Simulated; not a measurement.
Timings for CH5BrSSi: LDA, CCSD(T) and more

CH5BrSSi (SMILES C[SiH](S)Br) has 9 atoms, and is taken here as neutral and with spin multiplicity 1. A run at the CCSD(T)/def2-TZVPP level (233 basis functions) finished in 2.1 min, on 4 threads of an Arm Neoverse V2. Every run below took under five minutes.

Neighbour distances include: Si–Br 2.23 Å, Si–S 2.13 Å, Si–C 1.86 Å, S–H 1.34 Å. Single points, computed with an electronic-structure code. Hardware for each run: 4 threads of an Arm Neoverse V2.

Method      Basis                       Energy (hartree)  Correlation energy (hartree)  HOMO–LUMO gap (eV)  Dipole (D)  Wall time  Notes
LDA         def2-TZVPP (233 functions)  −3296.60050       –                             5.38                –           1.2 s
revPBE-D4   def2-TZVPP (233 functions)  −3302.74153       –                             5.51                –           1.9 s
B97M-V      def2-TZVPP (233 functions)  −3302.45313       –                             6.13                –           8.5 s
r²SCAN-D4   def2-TZVPP (233 functions)  −3302.99780       –                             6.08                2.04        4.8 s      also forces
HSE06-D4    def2-TZVPP (233 functions)  −3302.47471       –                             6.85                –           3.4 s
PBE0-D4     def2-TZVPP (233 functions)  −3302.48736       –                             7.62                –           3.3 s
r²SCAN0-D4  def2-TZVPP (233 functions)  −3302.98755       –                             8.00                –           5.5 s
PBE-QIDH    def2-TZVPP (233 functions)  −3301.99753       –                             –                   –           5.5 s      20 frozen orbitals
MP2         def2-QZVPP (436 functions)  −3300.97745       −1.10963                      –                   –           19 s       20 frozen orbitals
RPA@PBE     def2-TZVPP (233 functions)  −3300.98583       −1.24309                      –                   –           4.3 s      20 frozen orbitals
CCSD(T)     def2-TZVPP (233 functions)  −3300.62832       −0.83205                      –                   –           2.1 min    20 frozen orbitals

With matching settings and hardware, PBE-QIDH/def2-TZVPP took about 4.6 times as long as LDA/def2-TZVPP, RPA@PBE/def2-TZVPP about 3.5 times and CCSD(T)/def2-TZVPP about 100 times. No ratio to LDA/def2-TZVPP is drawn for r²SCAN-D4/def2-TZVPP or MP2/def2-QZVPP, since the runs differ in settings.

The CCSD(T)/def2-TZVPP run was launched with:
    dft run in.yaml --threads 4 --pin off --events-out ev --progress --plain --max-ram 10444MiB

Each time is the wall time of a single run on a shared host, where other jobs can slow it. The program was a development build of December 2026, and later builds may differ in speed. Unless noted, its times include a search for a lower state from other starts. Results belong to these settings; their convergence is not shown here.
